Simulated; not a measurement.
# How long does CCSD(T) take for C2H5NOS?

C2H5NOS (SMILES OC1NCS1) has 10 atoms, and is taken here as neutral and with spin multiplicity 1. A run at the CCSD(T)/def2-TZVPP level (236 basis functions) took 2.0 min, on 4 threads of an Arm Neoverse V1. Every run below took under five minutes.

Neighbour distances include: C–S 1.82 to 1.86 Å, C–O 1.38 Å, C–N 1.43 to 1.46 Å, O–H 0.96 Å. Single points, run with an electronic-structure code. Each run used 4 threads of an Arm Neoverse V1.

| Method | Basis | Energy (hartree) | Correlation energy (hartree) | HOMO–LUMO gap (eV) | Dipole (D) | Wall time | Notes |
| --- | --- | --- | --- | --- | --- | --- | --- |
| LDA | def2-TZVPP (236 functions) | −604.37938 | – | 4.05 | – | 1.1 s |  |
| BLYP-D4 | def2-TZVPP (236 functions) | −607.39492 | – | 4.12 | – | 2.0 s |  |
| B97M-V | def2-TZVPP (236 functions) | −607.31360 | – | 4.75 | – | 8.0 s |  |
| r²SCAN-D4 | def2-TZVPP (236 functions) | −607.30796 | – | 4.62 | 2.62 | 4.5 s | also forces |
| HSE06-D4 | def2-TZVPP (236 functions) | −607.06471 | – | 5.63 | – | 2.7 s |  |
| PBE0-D4 | def2-TZVPP (236 functions) | −607.08299 | – | 6.42 | – | 2.6 s |  |
| r²SCAN0-D4 | def2-TZVPP (236 functions) | −607.27641 | – | 6.71 | – | 4.6 s |  |
| PBE-QIDH | def2-TZVPP (236 functions) | −606.95862 | – | – | – | 4.9 s | 9 frozen orbitals |
| MP2 | def2-QZVPP (448 functions) | −606.58609 | −1.02517 | – | – | 20 s | 9 frozen orbitals |
| RPA@PBE | def2-TZVPP (236 functions) | −607.00103 | −1.51942 | – | – | 4.8 s | 9 frozen orbitals |
| CCSD(T) | def2-TZVPP (236 functions) | −606.57024 | −1.03035 | – | – | 2.0 min | 9 frozen orbitals |

On like hardware and at like settings, PBE-QIDH/def2-TZVPP took about 4.3 times as long as LDA/def2-TZVPP, RPA@PBE/def2-TZVPP about 4.2 times and CCSD(T)/def2-TZVPP about 110 times. No ratio to LDA/def2-TZVPP is drawn for r²SCAN-D4/def2-TZVPP or MP2/def2-QZVPP, since the runs differ in settings.

Times are wall-clock times, each measured once on a shared host, where other jobs can slow it. The times of the program are those of a development build of December 2026. Unless noted, its times include a search for a lower state from other starts. The results hold for the settings shown, and need not be converged.
